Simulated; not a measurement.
# C6H3Li3: results and run times by method

C6H3Li3 has 12 atoms, and is taken here as neutral and with spin multiplicity 3, which need not be its ground state. A run at the PBE0/def2-SVPD level (180 basis functions) needed 25 s, on 2 threads of an Intel Xeon Platinum 8488C (Sapphire Rapids).

Neighbour distances: C–C 1.24 Å, Li–C 2.01 to 2.35 Å, Li–Li 3.08 Å, C–H 1.08 Å. Single point, computed with an electronic-structure code. Settings: def2-SVPD (180 functions); unrestricted. PBE0 took 25 s on 2 threads of an Intel Xeon Platinum 8488C (Sapphire Rapids). Result: energy −252.20489 hartree.

Another geometry was used too. Neighbour distances: C–C 1.21 Å, Li–C 1.94 to 2.38 Å, Li–Li 2.88 Å, C–H 1.06 Å. Single point, computed with an electronic-structure code. Settings: def2-SVP (126 functions); unrestricted; no search from other starts. r²SCAN-D4 took 6.0 s on 2 threads of an Intel Xeon Platinum 8488C (Sapphire Rapids). Result: energy −252.36815 hartree.

The PBE0/def2-SVPD run was launched with `dft run input.yaml --threads 2 --pin off --max-ram 4350MiB --events-out events.jsonl --progress --plain --runs-dir runs`.

Times are wall-clock times, each measured once on a host shared with other jobs, which makes it rough. The times of the program are those of a development build of December 2026. Unless noted, its times include a search for a lower state from other starts. The results hold for the settings shown, and need not be converged.
